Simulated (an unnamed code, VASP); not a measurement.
Be4B4As4S4 at 3 levels of theory: results, times and hardware

The system is an interface cell of composition Be4B4As4S4. A run at the HSE06 level (16 atoms, 6×4×2 k mesh) took 35 s in the unnamed code, on one NVIDIA H100 GPU and 2 threads of an AMD EPYC 7R13 (Zen 3).

Cell: 16 atoms, edges of 3.401, 4.809 and 13.705 Å, angles of 90°. Single points, computed with the unnamed code. Settings: no spin polarisation. Each run used one NVIDIA H100 GPU and 2 threads of an AMD EPYC 7R13 (Zen 3).

Method  Basis                         k mesh  Gap (eV)  Largest force (eV/Å)  Wall time  Notes
r²SCAN  PAW (an earlier set), 500 eV  8×6×2   1.64      0.110                 5.5 s      also forces
HSE06   PAW (an earlier set), 420 eV  6×4×2   2.07      –                     35 s

No ratio is drawn from the two times, since the runs differ in settings.

The cell is the same as above. Single points with forces and stress, computed with VASP 6.6.1. Settings: an 8×6×2 k mesh; no spin polarisation.

Method  Basis                       Gap (eV)  Largest force (eV/Å)  Hardware
PBE     PAW (As, B, Be, S), 520 eV  1.36      0.061                 1 MPI rank, AMD EPYC (Zen 4)
r²SCAN  PAW (As, B, Be, S), 580 eV  1.64      0.073                 1 MPI rank, Intel Xeon

Each step of the r²SCAN (VASP) run was launched with:
    mpirun -np 1 vasp_std > vasp.out

Times are wall-clock times, each measured once on a shared host, where other jobs can slow it. Other jobs may have used the GPU too. The unnamed code was a development build of December 2026, and later builds may differ in speed. Gaps lie between the cell's highest filled and lowest empty level on the k mesh. The results hold for the settings shown, and need not be converged.
